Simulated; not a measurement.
# The cost of calculations on GeHOF2

GeHOF2 has 5 atoms, and is taken here with a charge of +1 and with spin multiplicity 1. A run at the PBE0-DH/cc-pVTZ level (147 basis functions) finished in 6.0 s, on 4 threads of an Intel Xeon Platinum 8488C (Sapphire Rapids). Every run below took under a minute.

Neighbour distances: Ge–F 1.71 Å, Ge–O 1.78 Å, Ge–H 1.52 Å. Single point with forces, computed with an electronic-structure code. Settings: cc-pVTZ (147 functions); no search from other starts. PBE0-DH (12 frozen orbitals) took 6.0 s on 4 threads of an Intel Xeon Platinum 8488C (Sapphire Rapids). Result: energy −2351.47806 hartree.

Another geometry was used too. Neighbour distances: Ge–F 1.36 to 1.99 Å, Ge–O 1.68 Å, Ge–H 1.58 Å. The geometry need not be a minimum. Single point with forces, run with an electronic-structure code. Settings: aug-cc-pVTZ (220 functions). B3LYP-D4 took 14 s on 4 threads of an Intel Xeon Platinum 8488C (Sapphire Rapids). Result: energy −2352.02042 hartree.

The PBE0-DH/cc-pVTZ run was launched with `dft run in.yaml --threads 4 --pin off --events-out ev --progress --plain --max-ram 10444MiB`.

Each time is the wall time of a single run on a host shared with other jobs, which makes it rough. The times of the program are those of a development build of December 2026. Unless noted, its times include a search for a lower state from other starts. The results hold for the settings shown, and need not be converged.
